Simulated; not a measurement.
# MgTiCl6: results and run times by method

The system is a crystal of composition MgTiCl6. A relaxation of cell and atoms at the r²SCAN+rVV10 level (8 atoms, 6×6×6 k mesh) needed 1.8 min, on 4 threads of an Intel Xeon at 2.5 GHz (Skylake/Cascade Lake). Every run below took under five minutes.

Starting cell: 8 atoms, space group Fm-3m, edges of 6.802 Å, angles of 120°, 120° and 90°, 27.81 Å³ per atom. Relaxation of cell and atoms, computed with an electronic-structure code. Settings: plane waves to 500 eV with PAW; a 6×6×6 k mesh; no spin polarisation. r²SCAN+rVV10 took 1.8 min on 4 threads of an Intel Xeon at 2.5 GHz (Skylake/Cascade Lake). Result: relaxed volume 27.94 Å³/atom, gap 1.89 eV.

Starting cell: 8 atoms, space group I4/mmm, edges of 6.732 Å, angles of 121.8°, 121.8° and 87°, 26.21 Å³ per atom. Relaxation of cell and atoms, run with an electronic-structure code. Further output: fields on a grid. Settings: plane waves to 420 eV with PAW; a 4×4×4 k mesh; no spin polarisation. PBEsol took 39 s on 4 threads of an Intel Xeon at 2.5 GHz (Skylake/Cascade Lake). Result: relaxed volume 27.81 Å³/atom, gap 1.66 eV.

The r²SCAN+rVV10 run was launched with `dft run input.yaml --threads 4 --pin off --max-ram 4608MiB --backend cpu --events-out ev --progress --plain --runs-dir out`.

Times are wall-clock times, each measured once on a shared host, where other jobs can slow it. The program was a development build of December 2026, and later builds may differ in speed. Gaps are read on the k mesh, which can miss the band edges. The results hold for the settings shown, and need not be converged.
